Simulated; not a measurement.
# C64F: results and run times by method

The system is a supercell of composition C64F with a charge of +1 per cell. A run at the HSE06 level (65 atoms, 1×1×1 k mesh) needed 11 s, on one NVIDIA H100 GPU and 2 threads of an AMD EPYC 7R13 (Zen 3). Every run below took under a minute.

Cell: 65 atoms, edges of 7.108 Å, angles of 90°, 5.52 Å³ per atom. Single points with forces, populations and analysis of states, computed with an electronic-structure code. Settings: no spin polarisation. Hardware for each run: one NVIDIA H100 GPU and 2 threads of an AMD EPYC 7R13 (Zen 3).

| Method | Basis | k mesh | Gap (eV) | Largest force (eV/Å) | Wall time | Notes |
| --- | --- | --- | --- | --- | --- | --- |
| PBE | PAW, 420 eV | 1×1×1 shifted | 4.11 | 0.121 | 2.1 s | symmetry off |
| PBEsol | PAW, 420 eV | 1×1×1 | 3.35 | 0.665 | 2.6 s |  |
| r²SCAN | PAW, 500 eV | 1×1×1 shifted | 4.48 | 0.381 | 3.7 s | symmetry off |
| HSE06 | PAW, 420 eV | 1×1×1 | 4.78 | 0.586 | 11 s |  |

No ratio to PBE is drawn for r²SCAN or HSE06, since the runs differ in settings. The gap is 1.43 eV wider with HSE06 than with PBEsol.

The HSE06 run was launched with `dft run in.yaml --threads 2 --pin off --max-ram 20900MiB --runs-dir r --events-out ev --progress --plain --backend cuda --devices 0, --max-vram 18GiB`.

Each time is the wall time of a single run on a host shared with other jobs, which makes it rough. Other jobs may have used the GPU too. The program was a development build of December 2026, and later builds may differ in speed. Gaps lie between the cell's highest filled and lowest empty level on the k mesh. The 1×1×1 mesh is coarse, and a denser one would cost more. The results hold for the settings shown, and need not be converged.
